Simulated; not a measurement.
# The cost of calculations on CH5ClGeS

CH5ClGeS has 9 atoms, and is taken here with a charge of −1 and with spin multiplicity 2. A run at the CCSD(T)/def2-mTZVPP level (134 basis functions) took 4.2 s, on one NVIDIA H100 GPU and 2 threads of an AMD EPYC 7R13 (Zen 3). Every run below took under a minute.

Neighbour distances include: Ge–Cl 2.17 Å, Ge–S 2.21 Å, Ge–C 1.94 Å, Ge–H 1.53 Å. Single point, computed with an electronic-structure code. Settings: aug-pcseg-2 (320 functions); unrestricted. r²SCAN-D3(BJ)-ATM took 11 s on one NVIDIA H100 GPU and 2 threads of an AMD EPYC 7R13 (Zen 3). Result: energy −2976.57456 hartree.

Another geometry was used too. Neighbour distances include: Ge–Cl 2.18 Å, Ge–S 2.28 Å, Ge–C 1.91 Å, Ge–H 1.53 Å. The geometry need not be a minimum. Single point, computed with an electronic-structure code. Settings: def2-mTZVPP (134 functions); unrestricted; density fitting. CCSD(T) (20 frozen orbitals) took 4.2 s on one NVIDIA H100 GPU and 2 threads of an AMD EPYC 7R13 (Zen 3). Result: energy −2973.95839 hartree, correlation energy −0.76956 hartree.

The CCSD(T)/def2-mTZVPP run was launched with `dft run in.yaml --threads 2 --pin off --events-out ev --progress --plain --max-ram 22528MiB --backend cuda --devices 0, --max-vram 18GiB`.

Each time is the wall time of a single run on a host shared with other jobs, which makes it rough. Other jobs may have used the GPU too. The program was a development build of December 2026, and later builds may differ in speed. Unless noted, its times include a search for a lower state from other starts. Results belong to these settings; their convergence is not shown here.
